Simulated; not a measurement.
# The cost of calculations on B2GeHBr

B2GeHBr (SMILES [GeH][B]=BBr) has 5 atoms, and is taken here as neutral and with spin multiplicity 1. A run at the r²SCAN-D4/def2-SVP level (97 basis functions) took 0.84 s, on 2 threads of an Intel Xeon 6975P-C (Granite Rapids). Every run below took under ten seconds.

Neighbour distances: B–Br 1.84 Å, B–Ge 1.85 Å, B–B 1.47 Å, Ge–H 1.55 Å. Single points, computed with an electronic-structure code. Hardware for each run: 2 threads of an Intel Xeon 6975P-C (Granite Rapids).

| Method | Basis | Energy (hartree) | HOMO–LUMO gap (eV) | Wall time | Notes |
| --- | --- | --- | --- | --- | --- |
| r²SCAN-D4 | def2-SVP (97 functions) | −4700.68878 | 1.20 | 0.84 s | no search from other starts |
| HF | STO-3G (47 functions) | −4645.56884 | – | 0.36 s |  |

No cost ratio is given, since the runs differ in settings.

The r²SCAN-D4/def2-SVP run was launched with `dft run input.yaml --threads 2 --pin off --max-ram 4350MiB --events-out events.jsonl --progress --plain --runs-dir runs`.

Each time is the wall time of a single run on a shared host, where other jobs can slow it. The program was a development build of December 2026, and later builds may differ in speed. Unless noted, its times include a search for a lower state from other starts. Results belong to these settings; their convergence is not shown here.
